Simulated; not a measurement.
# C4H9F2In at 3 levels of theory: results, times and hardware

C4H9F2In (SMILES CC(C)[CH2][In]([F])[F]) has 16 atoms, and is taken here as neutral and with spin multiplicity 3, which need not be its ground state. A run at the ωB97X/ANO-RCC-VTZP level (374 basis functions) took 6.6 min, on 4 threads of an Arm Neoverse V1. Every run below took under ten minutes.

Neighbour distances: In–F 1.95 Å, In–C 2.14 Å, C–C 1.52 Å, C–H 1.09 to 1.10 Å. Single points, computed with an electronic-structure code. Each run used 4 threads of an Arm Neoverse V1.

| Method | Basis | Energy (hartree) | Dipole (D) | Wall time | Notes |
| --- | --- | --- | --- | --- | --- |
| r²SCAN-D4 | def2-TZVPP (362 functions) | −547.60877 | – | 3.0 min | restricted open-shell; core potential |
| ωB97X | ANO-RCC-VTZP (374 functions) | −6238.86467 | – | 6.6 min | unrestricted; scalar-relativistic |
| ωB97X-V | def2-TZVPD (365 functions) | −547.56594 | 8.11 | 4.2 min | unrestricted; density fitting; core potential; also forces |

No ratio to r²SCAN-D4/def2-TZVPP is drawn for ωB97X/ANO-RCC-VTZP or ωB97X-V/def2-TZVPD, since the runs differ in settings.

The ωB97X/ANO-RCC-VTZP run was launched with `dft run in.yaml --threads 4 --pin off --events-out ev --progress --plain --max-ram 11315MiB`.

Each time is the wall time of a single run on a host shared with other jobs, which makes it rough. The program was a development build of December 2026, and later builds may differ in speed. Unless noted, its times include a search for a lower state from other starts. The results hold for the settings shown, and need not be converged.
